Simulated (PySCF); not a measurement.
The cost of calculations on C10H22N2Si

C10H22N2Si (SMILES C[Si](C)(N1CCCC1)N1CCCC1) has 35 atoms, and is taken here as neutral and with spin multiplicity 1. An NMR calculation at the PBE0/pcSseg-1 level (338 basis functions) finished in 58 s in PySCF, on 2 threads of an AMD EPYC 9R45 (Zen 5). Every run below took under a minute.

Neighbour distances include: Si–N 1.74 Å, Si–C 1.88 Å, C–N 1.45 to 1.46 Å, C–C 1.52 to 1.53 Å. NMR calculations, run with PySCF 2.14.0 (with in-house routines). Settings: pcSseg-1 (338 functions); density fitting. Each one ran with 2 threads of an AMD EPYC 9R45 (Zen 5).

Method   Mean C shielding (ppm)  Mean H shielding (ppm)  HOMO–LUMO gap (eV)  Wall time  Notes
PBE0     153.5                   29.58                   6.66                58 s       also fields on a grid
ωB97X-D  153.8                   29.74                   10.30               59 s

No cost ratio is given, since the runs differ in settings.

Times are wall-clock times, each measured once on a shared host, where other jobs can slow it. The results hold for the settings shown, and need not be converged.
